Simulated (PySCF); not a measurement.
# CHEuN: results and run times by method

CHEuN has 4 atoms, and is taken here with a charge of +3 and with spin multiplicity 1. A run at the CAM-B3LYP level (66 basis functions) finished in 2.5 s in PySCF, on 2 threads of an Arm Neoverse V1, building on an earlier run.

Neighbour distances: Eu–N 2.25 Å, C–N 1.18 Å, C–H 1.12 Å. Single points with forces, run with PySCF 2.14.0. Settings: Eu lcecp-1-SVP with ECP52, N def2-SVP, C def2-SVP, H def2-SVP (66 functions); density fitting; 6 f electrons in the core, outside the multiplicity; started from an earlier run. Each one ran with 2 threads of an Arm Neoverse V1.
- r²SCAN: 2.6 s; energy −127.32658 hartree, HOMO–LUMO gap 5.58 eV
- CAM-B3LYP: 2.5 s; energy −127.28146 hartree, HOMO–LUMO gap 9.48 eV
- TPSSh: 2.6 s; energy −127.37624 hartree, HOMO–LUMO gap 5.86 eV
- ωB97X: 2.4 s; energy −127.34856 hartree, HOMO–LUMO gap 11.88 eV

No ratio to r²SCAN is drawn for CAM-B3LYP, TPSSh or ωB97X, because of a start from an earlier run.

The CAM-B3LYP run was launched with `OMP_NUM_THREADS=2 python run.py`.

Each time is the wall time of a single run on a shared host, where other jobs can slow it. Results belong to these settings; their convergence is not shown here.
